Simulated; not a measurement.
# What PBE and CCSD(T) cost for C4H9Cl

C4H9Cl (SMILES CC(C)(C)Cl) has 14 atoms, and is taken here as neutral and with spin multiplicity 3, which need not be its ground state. A run at the CCSD(T)/cc-pVDZ level (119 basis functions) finished in 10 min, on 1 thread of an Arm Neoverse V2.

Neighbour distances: C–Cl 1.82 Å, C–C 1.52 Å, C–H 1.09 Å. Single points, computed with an electronic-structure code. Settings: cc-pVDZ (119 functions); unrestricted. Hardware for each run: 1 thread of an Arm Neoverse V2.

| Method | Energy (hartree) | Correlation energy (hartree) | Wall time | Notes |
| --- | --- | --- | --- | --- |
| PBE | −617.39989 | – | 2.6 min |  |
| revPBE | −617.68284 | – | 2.3 min |  |
| HF | −615.98897 | – | 91 s |  |
| B3LYP | −617.82950 | – | 3.5 min |  |
| CAM-B3LYP | −617.71965 | – | 6.0 min |  |
| PBE0 | −617.47022 | – | 4.4 min |  |
| MP2 | −616.69221 | −0.70324 | 93 s | 9 frozen orbitals |
| CCSD(T) | −616.78606 | −0.79709 | 10 min | 9 frozen orbitals |

No ratio to PBE is drawn for the higher levels, because of different settings or searches for a lower state. MP2 gives 88 % of the correlation energy of CCSD(T).

The CCSD(T) run was launched with `dft run molecule.yaml --threads 1 --pin off --max-ram 3480MiB --events-out events.jsonl --progress --plain --runs-dir runs`.

Times are wall-clock times, each measured once on a host shared with other jobs, which makes it rough. The times of the program are those of a development build of December 2026. Unless noted, its times include a search for a lower state from other starts. The results hold for the settings shown, and need not be converged.
